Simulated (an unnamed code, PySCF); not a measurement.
# C2H4: results and run times by method

C2H4 (SMILES [CH2][CH2+]) has 6 atoms, and is taken here with a charge of +1 and with spin multiplicity 4, which need not be its ground state. A run at the full CI/STO-3G level (14 basis functions) finished in 2.7 s in the unnamed code, on 1 thread of an Arm Neoverse V1.

Neighbour distances: C–C 1.31 Å, C–H 1.10 Å. Single points, computed with the unnamed code. Settings: STO-3G (14 functions); unrestricted. Each one ran with 1 thread of an Arm Neoverse V1.

| Method | Energy (hartree) | Correlation energy (hartree) | Wall time | Notes |
| --- | --- | --- | --- | --- |
| BLYP | −76.95211 | – | 1.3 s |  |
| PBE | −76.89252 | – | 1.4 s |  |
| r²SCAN | −76.96683 | – | 3.3 s |  |
| HF | −76.50890 | – | 0.10 s |  |
| B3LYP | −77.00111 | – | 1.5 s |  |
| HSE06 | −76.90604 | – | 1.9 s |  |
| ωB97M-V | −76.96673 | – | 18 s |  |
| B2PLYP | −76.85635 | – | 1.6 s | 2 frozen orbitals |
| MP2 | −76.57864 | −0.06974 | 0.10 s | 2 frozen orbitals |
| RPA@PBE | −76.68275 | −0.17682 | 1.5 s | 2 frozen orbitals |
| full CI | −76.61147 | – | 2.7 s | 2 frozen orbitals |

No ratio to PBE is drawn for the higher levels, because of searches for a lower state.

The geometry is the same as above. Single points, computed with PySCF 2.14.0. Settings: STO-3G (14 functions); unrestricted. Each one ran with 1 thread of an Arm Neoverse V2.

| Method | Energy (hartree) | Correlation energy (hartree) | Notes |
| --- | --- | --- | --- |
| PBE | −76.89252 | – |  |
| r²SCAN | −76.96683 | – |  |
| B3LYP | −77.00111 | – |  |
| B2PLYP | −76.85635 | – | 2 frozen orbitals |
| MP2 | −76.57864 | −0.06974 | 2 frozen orbitals |
| CISD | −76.60605 | −0.09715 | 2 frozen orbitals |
| CCSD(T) | −76.61101 | −0.10211 | 2 frozen orbitals |
| CCSDT | −76.61149 | −0.10259 | 2 frozen orbitals |

CCSDT lies 0.48 millihartree below CCSD(T).

The full CI run was launched with `dft run molecule.yaml --threads 1 --pin off --max-ram 2610MiB --events-out events.jsonl --progress --plain --runs-dir runs`.

Each time is the wall time of a single run on a host shared with other jobs, which makes it rough. The unnamed code was a development build of December 2026, and later builds may differ in speed. Unless noted, its times include a search for a lower state from other starts. Results belong to these settings; their convergence is not shown here.
